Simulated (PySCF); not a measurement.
# The cost of calculations on C5H9N

C5H9N (SMILES C1=NCCCC1) has 15 atoms, and is taken here as neutral and with spin multiplicity 1. A TDDFT calculation at the PBE0/def2-SVPD level (192 basis functions) needed 17 s in PySCF, on 1 thread of an Arm Neoverse V2. Every run below took under a minute.

Neighbour distances: C–N 1.25 to 1.44 Å, C–C 1.50 to 1.53 Å, C–H 1.09 to 1.10 Å. TDDFT calculations with polarisability, run with PySCF 2.14.0 (with in-house routines). Settings: density fitting. Each one ran with 1 thread of an Arm Neoverse V2.
- PBE (def2-SVPD, 192 functions; 3 singlets; Tamm–Dancoff): 19 s; lowest singlet excitation 4.58 eV, HOMO–LUMO gap 4.24 eV
- revPBE (def2-SVP, 129 functions; 6 singlets and 5 triplets): 14 s; lowest singlet excitation 4.65 eV, HOMO–LUMO gap 4.31 eV
- PBE0 (def2-SVPD, 192 functions; 3 singlets; also fields on a grid): 17 s; lowest singlet excitation 4.86 eV, HOMO–LUMO gap 6.76 eV

No ratio to PBE/def2-SVPD is drawn for PBE0/def2-SVPD, since the runs differ in settings.

Each time is the wall time of a single run on a shared host, where other jobs can slow it. The results hold for the settings shown, and need not be converged.
